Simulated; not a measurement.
How long does r²SCAN take for MnFe3?

The system is a crystal of composition MnFe3. A run at the r²SCAN level (4 atoms, 14×14×14 k mesh) took 1.7 min, on 1 thread of an Intel Xeon 6975P-C (Granite Rapids). Every run below took under five minutes.

Cell: 4 atoms, space group Pm-3m, edges of 3.530 Å, angles of 90°, 11.00 Å³ per atom. Single points with forces, stress, bands on a path, DOS, Bader charges, populations and fields on a grid, computed with an electronic-structure code. Settings: a 14×14×14 k mesh; spin-polarised. Each one ran with 1 thread of an Intel Xeon 6975P-C (Granite Rapids).

Method  Basis        Gap (eV)  Pressure (GPa)  Net moment (μB)  Wall time  Notes
PBE     PAW, 420 eV  none      0.0             1.45             41 s       started from an earlier run
PBEsol  PAW, 420 eV  none      −10.8           1.44             50 s
r²SCAN  PAW, 500 eV  none      13.2            2.85             1.7 min

No ratio to PBE is drawn for r²SCAN, since the runs differ in settings.

The r²SCAN run was launched with:
    dft run input.yaml --threads 1 --pin off --max-ram 2560MiB --backend cpu --events-out ev --progress --plain --runs-dir out

Each time is the wall time of a single run on a shared host, where other jobs can slow it. The times of the program are those of a development build of December 2026. With spin, its times can include a search for a lower state. Some runs may not have reached the lowest state. The results hold for the settings shown, and need not be converged.
